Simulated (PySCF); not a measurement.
# What B97-D and B3LYP cost for C4H18OSi5

C4H18OSi5 (SMILES C[Si]1(C)[SiH2][Si](C)(C)[SiH]1O[SiH3]) has 28 atoms, and is taken here as neutral and with spin multiplicity 1. An NMR calculation at the B3LYP/pcSseg-1 level (295 basis functions) needed 78 s in PySCF, on 1 thread of an AMD EPYC 9R45 (Zen 5). Every run below took under five minutes.

Neighbour distances include: Si–Si 2.38 to 2.39 Å, Si–O 1.60 to 1.65 Å, Si–C 1.91 to 1.92 Å, Si–H 1.46 to 1.47 Å. NMR calculations, computed with PySCF 2.14.0 (with in-house routines). Settings: density fitting. Hardware for each run: 1 thread of an AMD EPYC 9R45 (Zen 5).
- B97-D (6-31G*, 196 functions): 48 s; mean C shielding 191.6 ppm, mean H shielding 30.58 ppm, HOMO–LUMO gap 3.53 eV
- B3LYP (pcSseg-1, 295 functions; continuum solvent, acetonitrile; also field gradients): 78 s; mean C shielding 184.0 ppm, mean H shielding 29.97 ppm, HOMO–LUMO gap 4.84 eV

No ratio is drawn from the two times, since the runs differ in settings.

Each time is the wall time of a single run on a shared host, where other jobs can slow it. The results hold for the settings shown, and need not be converged.
